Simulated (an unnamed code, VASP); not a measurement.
# What PBE and r²SCAN cost for BaRh

The system is a crystal of composition BaRh. A run at the r²SCAN level (4 atoms, 5×5×6 k mesh) needed 2.9 min in VASP, with 1 MPI rank on an Intel Xeon Platinum 8488C (Sapphire Rapids).

Starting cell: 2 atoms, space group P4/mmm, edges of 3.429, 3.429 and 4.494 Å, angles of 90°, 26.42 Å³ per atom. Relaxation of cell and atoms, run with the unnamed code. Settings: plane waves to 420 eV with PAW; a 16×16×12 k mesh; no spin polarisation; PBE. Result: relaxed volume 26.52 Å³/atom, no gap.

Another cell: 4 atoms, space group P4/mmm, edges of 5.040, 5.040 and 4.051 Å, angles of 90°, 25.72 Å³ per atom. Single point with forces and stress, run with VASP 6.6.1. Settings: plane waves to 520 eV with PAW (Ba_sv, Rh_pv); a 5×5×6 k mesh; no spin polarisation. r²SCAN took 2.9 min with 1 MPI rank on an Intel Xeon Platinum 8488C (Sapphire Rapids). Result: no gap, pressure 1.9 GPa.

The time of r²SCAN includes a first step with PBE, which took 39 s.

Each step of the r²SCAN run was launched with `mpirun -np 1 vasp_std > vasp.out`.

Each time is the wall time of a single run on a host shared with other jobs, which makes it rough. Results belong to these settings; their convergence is not shown here.
